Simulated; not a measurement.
# Timings for C5H9Al: r²SCAN and PBE0

C5H9Al (SMILES C#[C][Al]([CH3])[CH2]C) has 15 atoms, and is taken here as neutral and with spin multiplicity 3, which need not be its ground state. A run at the PBE0/def2-SVPD level (196 basis functions) took 68 s, on 2 threads of an Arm Neoverse V1. Every run below took under five minutes.

Neighbour distances: Al–C 1.93 to 1.97 Å, C–C 1.22 to 1.54 Å, C–H 1.08 to 1.11 Å. Single point, computed with an electronic-structure code. Settings: def2-SVPD (196 functions); unrestricted. PBE0 took 68 s on 2 threads of an Arm Neoverse V1. Result: energy −437.59252 hartree.

Another geometry was used too. Neighbour distances: Al–C 1.95 to 2.01 Å, C–C 1.21 to 1.54 Å, C–H 1.06 to 1.10 Å. Single point, computed with an electronic-structure code. Settings: def2-SVP (133 functions); unrestricted; no search from other starts. r²SCAN-D4 took 8.4 s on 2 threads of an Arm Neoverse V1. Result: energy −437.80093 hartree.

The PBE0/def2-SVPD run was launched with `dft run input.yaml --threads 2 --pin off --max-ram 5220MiB --events-out events.jsonl --progress --plain --runs-dir runs`.

Each time is the wall time of a single run on a shared host, where other jobs can slow it. The times of the program are those of a development build of December 2026. Unless noted, its times include a search for a lower state from other starts. Results belong to these settings; their convergence is not shown here.
